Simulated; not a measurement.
# The cost of calculations on C7H12CuNO

C7H12CuNO has 22 atoms, and is taken here with a charge of +1 and with spin multiplicity 2. A run at the PBE0-D4/def2-TZVP level (396 basis functions) needed 81 s, on 4 threads of an Arm Neoverse V1. Every run below took under five minutes.

Neighbour distances include: Cu–O 1.92 Å, Cu–N 1.91 Å, Cu–C 1.98 to 1.99 Å, C–O 1.28 Å. Single points, computed with an electronic-structure code. Settings: def2-TZVP (396 functions); unrestricted; no search from other starts. Hardware for each run: 4 threads of an Arm Neoverse V1.

| Method | Energy (hartree) | Wall time | Notes |
| --- | --- | --- | --- |
| PBE-D4 | −2043.67251 | 58 s | started from an earlier run |
| LC-ωPBE | −2043.91675 | 36 s | started from an earlier run |
| PBE0-D4 | −2043.68633 | 81 s |  |

No ratio to PBE-D4 is drawn for LC-ωPBE or PBE0-D4, because of different settings or a start from an earlier run.

The PBE0-D4 run was launched with `dft run in.yaml --threads 4 --pin off --events-out ev --progress --plain --max-ram 6963MiB`.

Each time is the wall time of a single run on a host shared with other jobs, which makes it rough. The times of the program are those of a development build of December 2026. The results hold for the settings shown, and need not be converged.
